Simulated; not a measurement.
# CH5AlOSiTe at 8 levels of theory: results, times and hardware

CH5AlOSiTe (SMILES C1[SiH2][O][AlH][Te]1) has 10 atoms, and is taken here as neutral and with spin multiplicity 1. A run at the CCSD(T)/def2-TZVPP level (266 basis functions) took 5.4 min, on 4 threads of an Arm Neoverse V1.

Neighbour distances include: Al–Te 2.52 Å, C–Te 2.18 Å, Si–O 1.64 Å, Al–O 1.71 Å. Single points, computed with an electronic-structure code. Settings: core potential. Hardware for each run: 4 threads of an Arm Neoverse V1.

| Method | Basis | Energy (hartree) | Correlation energy (hartree) | HOMO–LUMO gap (eV) | Dipole (D) | Wall time | Notes |
| --- | --- | --- | --- | --- | --- | --- | --- |
| PBE-D4 | def2-TZVPP (266 functions) | −916.06763 | – | 3.68 | 0.67 | 3.9 s | also forces |
| r²SCAN-D4 | def2-TZVPP (266 functions) | −916.48794 | – | 4.15 | 0.60 | 8.0 s | also forces |
| B3LYP-D4 | def2-TZVPP (266 functions) | −916.64462 | – | 5.01 | 0.59 | 8.5 s | also forces |
| PBE0-D4 | def2-TZVPP (266 functions) | −916.14534 | – | 5.41 | – | 5.5 s |  |
| ωB97X-V | def2-TZVPP (266 functions) | −916.35510 | – | 9.42 | – | 13 s |  |
| B2PLYP | def2-TZVPP (266 functions) | −915.99545 | – | – | – | 9.5 s | 16 frozen orbitals |
| MP2 | def2-QZVPP (486 functions) | −915.00224 | −1.26783 | – | – | 32 s | 16 frozen orbitals |
| CCSD(T) | def2-TZVPP (266 functions) | −914.81686 | −1.10609 | – | – | 5.4 min | 16 frozen orbitals |

On like hardware and at like settings, r²SCAN-D4/def2-TZVPP took about 2.1 times as long as PBE-D4/def2-TZVPP, and B3LYP-D4/def2-TZVPP about 2.2 times. No ratio to PBE-D4/def2-TZVPP is drawn for the other higher levels, since the runs differ in settings.

The CCSD(T)/def2-TZVPP run was launched with `dft run in.yaml --threads 4 --pin off --events-out ev --progress --plain --max-ram 10444MiB`.

Each time is the wall time of a single run on a host shared with other jobs, which makes it rough. The times of the program are those of a development build of December 2026. Unless noted, its times include a search for a lower state from other starts. The results hold for the settings shown, and need not be converged.
